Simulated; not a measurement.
# What PBE and RPA@PBE cost for Hg5H18Te5

Hg5H18Te5 has 28 atoms, and is taken here as neutral and with spin multiplicity 1. A run at the RPA@PBE/def2-TZVP level (573 basis functions) finished in 13 s, on one NVIDIA H100 GPU and 2 threads of an AMD EPYC 7R13 (Zen 3), building on an earlier run. Every run below took under a minute.

Neighbour distances: Hg–Te 2.75 Å, Hg–H 1.66 to 1.67 Å, Te–H 1.68 to 1.70 Å. No bond of normal length joins its 9 pieces, which come within 2.75 Å. Single points, run with an electronic-structure code. Settings: no search from other starts; core potential. Hardware for each run: one NVIDIA H100 GPU and 2 threads of an AMD EPYC 7R13 (Zen 3).

| Method | Basis | Energy (hartree) | Correlation energy (hartree) | HOMO–LUMO gap (eV) | Dipole (D) | Wall time | Notes |
| --- | --- | --- | --- | --- | --- | --- | --- |
| PBE-D4 | def2-TZVP (573 functions) | −2118.39469 | – | 3.18 | 2.89 | 11 s | density fitting; started from an earlier run; also forces |
| r²SCAN-D3(BJ) | def2-mTZVP (414 functions) | −2119.04899 | – | – | 3.06 | 12 s | density fitting; also forces |
| HSE06-D4 | def2-TZVP (573 functions) | −2118.28105 | – | 4.10 | – | 8.5 s | density fitting; started from an earlier run |
| PBE0-D4 | def2-TZVP (573 functions) | −2118.29721 | – | 4.82 | – | 11 s | density fitting; started from an earlier run |
| MP2 | def2-TZVP (573 functions) | −2112.64675 | −4.77430 | – | – | 8.5 s | 20 frozen orbitals; started from an earlier run |
| RPA@PBE | def2-TZVP (573 functions) | −2113.95682 | −6.29618 | – | – | 13 s | 20 frozen orbitals; started from an earlier run |

No ratio to PBE-D4/def2-TZVP is drawn for the higher levels, since the runs differ in settings.

The RPA@PBE/def2-TZVP run was launched with `dft run in.yaml --threads 2 --pin off --events-out ev --progress --plain --max-ram 32768MiB --backend cuda --devices 0, --max-vram 18GiB`.

Each time is the wall time of a single run on a host shared with other jobs, which makes it rough. Other jobs may have used the GPU too. The program was a development build of December 2026, and later builds may differ in speed. The results hold for the settings shown, and need not be converged.
